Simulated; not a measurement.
# GaPHCl at 10 levels of theory: results, times and hardware

GaPHCl has 4 atoms, and is taken here as neutral and with spin multiplicity 5, which need not be its ground state. A run at the CCSDT(Q)/cc-pVDZ level (68 basis functions) finished in 8.5 s, on one NVIDIA H100 GPU and 2 threads of an AMD EPYC 7R13 (Zen 3). Every run below took under a minute.

Neighbour distances: Ga–Cl 2.18 Å, Ga–P 2.41 Å, P–H 1.43 Å. Single points, computed with an electronic-structure code. Settings: cc-pVDZ (68 functions); unrestricted.

| Method | Energy (hartree) | Correlation energy (hartree) | Dipole (D) | Wall time | Hardware | Notes |
| --- | --- | --- | --- | --- | --- | --- |
| PBE | −2726.17847 | – | – | 14 s | 1 thread, AMD EPYC 7R13 (Zen 3) |  |
| r²SCAN | −2726.75529 | – | 4.05 | 24 s | 1 thread, AMD EPYC 7R13 (Zen 3) | also forces |
| HF | −2723.94213 | – | – | 6.0 s | 1 thread, AMD EPYC 7R13 (Zen 3) |  |
| B3LYP | −2726.89554 | – | – | 9.5 s | 1 thread, AMD EPYC 7R13 (Zen 3) |  |
| BHLYP | −2726.79183 | – | – | 4.1 s | 1 thread, AMD EPYC 7R13 (Zen 3) |  |
| ωB97M-V | −2726.66109 | – | 4.49 | 18 s | 1 thread, AMD EPYC 7R13 (Zen 3) | also forces |
| B2PLYP | −2726.11934 | – | – | 4.1 s | 1 thread, AMD EPYC 7R13 (Zen 3) | 24 frozen orbitals |
| RPA@PBE | −2724.36719 | −0.47651 | – | 19 s | 1 thread, AMD EPYC 7R13 (Zen 3) | 24 frozen orbitals |
| CCSD(T) | −2724.23699 | −0.29486 | – | 41 s | 1 thread, AMD EPYC 7R13 (Zen 3) | 24 frozen orbitals; also forces |
| CCSDT(Q) | −2724.23890 | −0.29677 | – | 8.5 s | 1 × NVIDIA H100 + 2 threads, AMD EPYC 7R13 (Zen 3) | 24 frozen orbitals |

No ratio to PBE is drawn for the higher levels, because of different hardware or settings or searches for a lower state. CCSDT(Q) lies 1.91 millihartree below CCSD(T).

The CCSDT(Q) run was launched with `dft run in.yaml --threads 2 --pin off --events-out ev --progress --plain --max-ram 24576MiB --backend cuda --devices 0, --max-vram 18GiB`.

Times are wall-clock times, each measured once on a host shared with other jobs, which makes it rough. Other jobs may have used the GPU too. The times of the program are those of a development build of December 2026. Unless noted, its times include a search for a lower state from other starts. Results belong to these settings; their convergence is not shown here.
